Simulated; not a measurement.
# CCl2FSi: results and run times by method

CCl2FSi (SMILES F[C]Cl.[Si]Cl) has 5 atoms, and is taken here as neutral and with spin multiplicity 2. A run at the r²SCAN-D4/def2-SVP level (82 basis functions) took 12 s, on 1 thread of an Intel Xeon at 2.5 GHz (Skylake/Cascade Lake). Every run below took under a minute.

Neighbour distances: Si–Cl 2.06 Å, C–Cl 1.72 Å, C–F 1.36 Å. No bond of normal length joins CClF and SiCl, which come within 2.34 Å. Single points, computed with an electronic-structure code. Settings: unrestricted. Each run used 1 thread of an Intel Xeon at 2.5 GHz (Skylake/Cascade Lake).

| Method | Basis | Energy (hartree) | Wall time | Notes |
| --- | --- | --- | --- | --- |
| r²SCAN-D4 | def2-SVP (82 functions) | −1347.05245 | 12 s | no search from other starts |
| HF | STO-3G (37 functions) | −1330.06694 | 6.6 s |  |

No cost ratio is given, since the runs differ in settings. ⟨S²⟩ of the unrestricted determinant reaches 1.01, against 0.75 for a pure spin state.

The r²SCAN-D4/def2-SVP run was launched with `dft run input.yaml --threads 1 --pin off --max-ram 2610MiB --events-out events.jsonl --progress --plain --runs-dir runs`.

Each time is the wall time of a single run on a shared host, where other jobs can slow it. The program was a development build of December 2026, and later builds may differ in speed. Unless noted, its times include a search for a lower state from other starts. Results belong to these settings; their convergence is not shown here.
